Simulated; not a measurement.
# What PBE and PBE0 cost for B3PH10

B3PH10 has 14 atoms, and is taken here with a charge of +1 and with spin multiplicity 2. A run at the PBE0-D4/def2-TZVP level (190 basis functions) took 3.2 s, on 4 threads of an Arm Neoverse V2, building on an earlier run.

Neighbour distances: B–P 1.98 Å, B–B 1.81 to 1.93 Å, P–H 1.41 Å, B–H 1.19 to 1.41 Å. Single points, computed with an electronic-structure code. Settings: def2-TZVP (190 functions); unrestricted; no search from other starts; started from an earlier run. Each one ran with 4 threads of an Arm Neoverse V2.
- PBE-D4: 2.0 s; energy −421.28612 hartree
- PBE0-D4: 3.2 s; energy −421.34455 hartree

No cost ratio is given, because of a start from an earlier run.

The PBE0-D4 run was launched with `dft run in.yaml --threads 4 --pin off --events-out ev --progress --plain --max-ram 3916MiB`.

Times are wall-clock times, each measured once on a shared host, where other jobs can slow it. The times of the program are those of a development build of December 2026. The results hold for the settings shown, and need not be converged.
